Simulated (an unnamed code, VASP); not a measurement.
# The cost of calculations on Al3BSb2

The system is a crystal of composition Al3BSb2. A run at the r²SCAN level (6 atoms, 12×12×4 k mesh) took 8.3 s in the unnamed code, on 1 thread of an AMD EPYC 9R45 (Zen 5).

Starting cell: 6 atoms, space group P-3m1, edges of 3.720, 3.720 and 9.110 Å, angles of 90°, 90° and 120°, 18.20 Å³ per atom. Relaxation of cell and atoms, computed with VASP 6.6.1. Settings: plane waves to 600 eV with PAW (Al, B, Sb); a 5×5×2 k mesh; no spin polarisation; PBE. Result: relaxed volume 18.94 Å³/atom, no gap.

Another cell: 6 atoms, space group P-3m1, edges of 3.493, 3.493 and 10.822 Å, angles of 90°, 90° and 120°, 19.06 Å³ per atom. Single point with forces and stress, computed with the unnamed code. Settings: plane waves to 500 eV with PAW; a 12×12×4 k mesh; no spin polarisation. r²SCAN took 8.3 s on 1 thread of an AMD EPYC 9R45 (Zen 5). Result: no gap, pressure −1.3 GPa, largest force 0.237 eV/Å.

The r²SCAN run was launched with `dft run input.yaml --threads 1 --pin off --max-ram 2560MiB --backend cpu --events-out ev --progress --plain --runs-dir out`.

Each time is the wall time of a single run on a host shared with other jobs, which makes it rough. The unnamed code was a development build of December 2026, and later builds may differ in speed. The results hold for the settings shown, and need not be converged.
